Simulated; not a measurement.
# C5H5N3 at 3 levels of theory: results, times and hardware

C5H5N3 (SMILES Cc1cnc(C#N)[nH]1) has 13 atoms, and is taken here as neutral and with spin multiplicity 1. A run at the CCSD(T)/def2-SVP level (137 basis functions) took 49 s, on 2 threads of an Arm Neoverse V2. Every run below took under a minute.

Neighbour distances: C–N 1.17 to 1.38 Å, C–C 1.39 to 1.49 Å, N–H 1.01 Å, C–H 1.09 to 1.10 Å. Single points, computed with an electronic-structure code. Each one ran with 2 threads of an Arm Neoverse V2.

| Method | Basis | Energy (hartree) | Correlation energy (hartree) | Wall time | Notes |
| --- | --- | --- | --- | --- | --- |
| MP2 | def2-TZVPP (318 functions) | −357.09404 | −1.38225 | 15 s | 8 frozen orbitals |
| CCSD(T) | def2-SVP (137 functions) | −356.52825 | −1.21631 | 49 s | 8 frozen orbitals |

No ratio is drawn from the two times, since the runs differ in settings.

Another geometry was used too. Neighbour distances: C–N 1.15 to 1.37 Å, C–C 1.38 to 1.48 Å, N–H 1.01 Å, C–H 1.07 to 1.09 Å. Single point, computed with an electronic-structure code. Settings: def2-SVP (137 functions); no search from other starts. r²SCAN-D4 took 2.9 s on 2 threads of an Arm Neoverse V2. Result: energy −357.31466 hartree, HOMO–LUMO gap 4.41 eV.

The CCSD(T)/def2-SVP run was launched with `dft run input.yaml --threads 2 --pin off --max-ram 5220MiB --events-out events.jsonl --progress --plain --runs-dir runs`.

Times are wall-clock times, each measured once on a shared host, where other jobs can slow it. The times of the program are those of a development build of December 2026. Unless noted, its times include a search for a lower state from other starts. Results belong to these settings; their convergence is not shown here.
